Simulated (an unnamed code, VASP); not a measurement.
# K2MgH4: results and run times by method

The system is a crystal of composition K2MgH4. A relaxation of cell and atoms at the r²SCAN+rVV10 level (7 atoms, 4×4×6 k mesh) took 49 min in VASP, with 1 MPI rank on an Intel Xeon.

Starting cell: 7 atoms, space group C2/m, edges of 6.042, 6.042 and 3.803 Å, angles of 91.8°, 91.8° and 62°, 17.49 Å³ per atom. Relaxation of cell and atoms, run with VASP 6.6.1. Settings: plane waves to 660 eV with PAW (H, K_sv, Mg); a 4×4×6 k mesh; no spin polarisation. r²SCAN+rVV10 took 49 min with 1 MPI rank on an Intel Xeon. Result: relaxed volume 17.65 Å³/atom, gap 1.91 eV.

The time of r²SCAN+rVV10 includes a first relaxation with PBE, which took 7.5 min.

Starting cell: 7 atoms, space group P1, edges of 5.814, 5.770 and 6.528 Å, angles of 115.7°, 115.7° and 32.7°, 15.08 Å³ per atom. Relaxation of cell and atoms, computed with the unnamed code. Settings: plane waves to 420 eV with PAW; a 6×6×4 k mesh; no spin polarisation. PBEsol result: relaxed volume 15.09 Å³/atom, gap 2.80 eV.

Each step of the r²SCAN+rVV10 run was launched with `mpirun -np 1 vasp_std > vasp.out`.

Each time is the wall time of a single run on a host shared with other jobs, which makes it rough. The unnamed code was a development build of December 2026. Gaps are read on the k mesh, which can miss the band edges. The results hold for the settings shown, and need not be converged.
